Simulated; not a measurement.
# Timings for CH4NO: PBE, CCSD(T) and more

CH4NO (SMILES [NH-]CO) has 7 atoms, and is taken here with a charge of −1 and with spin multiplicity 1. A run at the CCSD(T)/def2-SVPD level (95 basis functions) took 21 s, on 1 thread of an AMD EPYC (Zen 3). Every run below took under a minute.

Neighbour distances include: C–O 1.52 Å, C–N 1.38 Å, O–H 0.97 Å, N–H 1.02 Å. Single points, run with an electronic-structure code. Each one ran with 1 thread of an AMD EPYC (Zen 3).
- PBE0 (def2-TZVPD, 150 functions; also forces): 9.3 s; energy −170.33246 hartree, HOMO–LUMO gap 4.16 eV
- MP2 (def2-TZVPPD, 182 functions; 3 frozen orbitals): 9.9 s; energy −170.17086 hartree, correlation energy −0.66393 hartree
- CCSD(T) (def2-SVPD, 95 functions; 3 frozen orbitals): 21 s; energy −169.91030 hartree, correlation energy −0.59580 hartree

No ratio to PBE0/def2-TZVPD is drawn for MP2/def2-TZVPPD or CCSD(T)/def2-SVPD, since the runs differ in settings. The highest filled level lies above zero in at least one run, where the extra charge is then held only by the finite basis.

Another geometry was used too. Neighbour distances include: C–O 1.62 Å, C–N 1.38 Å, O–H 0.97 Å, N–H 1.03 Å. The geometry need not be a minimum. Single points with forces, run with an electronic-structure code. Settings: def2-TZVPPD (182 functions). Each one ran with 2 threads of an Arm Neoverse N1.
- PBE-D4: 3.0 s; energy −170.33359 hartree
- r²SCAN-D4: 5.5 s; energy −170.42776 hartree

With matching settings and hardware, r²SCAN-D4 took about 1.9 times as long as PBE-D4.

The CCSD(T)/def2-SVPD run was launched with `dft run input.yaml --threads 1 --pin off --max-ram 2610MiB --events-out events.jsonl --progress --plain --runs-dir runs`.

Each time is the wall time of a single run on a shared host, where other jobs can slow it. The program was a development build of December 2026, and later builds may differ in speed. Unless noted, its times include a search for a lower state from other starts. The results hold for the settings shown, and need not be converged.
